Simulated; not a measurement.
The cost of calculations on CH3BrO2Zn

CH3BrO2Zn has 8 atoms, and is taken here as neutral and with spin multiplicity 1. A run at the CCSD(T)/def2-TZVPP level (247 basis functions) took 7.4 min, on 4 threads of an Arm Neoverse V1. Every run below took under ten minutes.

Neighbour distances include: Zn–Br 2.24 Å, Zn–O 1.84 to 2.23 Å, C–O 1.36 to 1.46 Å, O–H 0.96 Å. Single points, computed with an electronic-structure code. Hardware for each run: 4 threads of an Arm Neoverse V1.

Method      Basis                       Energy (hartree)  Correlation energy (hartree)  HOMO–LUMO gap (eV)  Dipole (D)  Wall time  Notes
LDA         def2-TZVPP (247 functions)  −4536.18788       –                             4.30                –           1.9 s
BLYP-D4     def2-TZVPP (247 functions)  −4544.14786       –                             4.36                –           3.0 s
B97M-V      def2-TZVPP (247 functions)  −4543.20174       –                             4.95                –           15 s
r²SCAN-D4   def2-TZVPP (247 functions)  −4543.94768       –                             5.03                3.50        8.0 s      also forces
HSE06-D4    def2-TZVPP (247 functions)  −4543.31528       –                             6.05                –           6.5 s
PBE0-D4     def2-TZVPP (247 functions)  −4543.32133       –                             6.82                –           6.0 s
r²SCANh-D4  def2-TZVPP (247 functions)  −4543.92033       –                             5.92                –           10 s
PBE-QIDH    def2-TZVPP (247 functions)  −4542.73810       –                             –                   –           9.5 s      21 frozen orbitals
MP2         def2-QZVPP (450 functions)  −4541.64799       −1.82148                      –                   –           33 s       21 frozen orbitals
RPA@PBE     def2-TZVPP (247 functions)  −4541.65230       −2.02075                      –                   –           8.0 s      21 frozen orbitals
CCSD(T)     def2-TZVPP (247 functions)  −4541.15826       −1.43318                      –                   –           7.4 min    21 frozen orbitals

With matching settings and hardware, PBE-QIDH/def2-TZVPP took about 5.1 times as long as LDA/def2-TZVPP, RPA@PBE/def2-TZVPP about 4.3 times and CCSD(T)/def2-TZVPP about 240 times. No ratio to LDA/def2-TZVPP is drawn for r²SCAN-D4/def2-TZVPP or MP2/def2-QZVPP, since the runs differ in settings.

The CCSD(T)/def2-TZVPP run was launched with:
    dft run in.yaml --threads 4 --pin off --events-out ev --progress --plain --max-ram 10444MiB

Times are wall-clock times, each measured once on a host shared with other jobs, which makes it rough. The times of the program are those of a development build of December 2026. Unless noted, its times include a search for a lower state from other starts. Results belong to these settings; their convergence is not shown here.
